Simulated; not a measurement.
How long does r²SCAN take for LaYO3?

The system is a crystal of composition LaYO3. A run at the r²SCAN level (10 atoms, 6×6×6 k mesh) finished in 71 s, on 4 threads of an AMD EPYC 7R43 (Zen 3). Every run below took under five minutes.

Cell: 10 atoms, space group R32, edges of 6.214 Å, angles of 58.2°, 16.26 Å³ per atom. Single points with forces and stress, computed with an electronic-structure code. Settings: a 6×6×6 k mesh; no spin polarisation. Hardware for each run: 4 threads of an AMD EPYC 7R43 (Zen 3).

Method  Basis        Gap (eV)  Pressure (GPa)  Largest force (eV/Å)  Wall time  Notes
PBE     PAW, 420 eV  3.94      0.0             0.005                 5.5 s
r²SCAN  PAW, 500 eV  4.43      −1.6            0.087                 71 s       also bands on a path, DOS, Bader charges, populations and fields on a grid

No cost ratio is given, since the runs differ in settings.

The r²SCAN run was launched with:
    dft run input.yaml --threads 4 --pin off --max-ram 8192MiB --backend cpu --events-out ev --progress --plain --runs-dir out

Each time is the wall time of a single run on a shared host, where other jobs can slow it. The times of the program are those of a development build of December 2026. Gaps are read on the k mesh, which can miss the band edges. The results hold for the settings shown, and need not be converged.
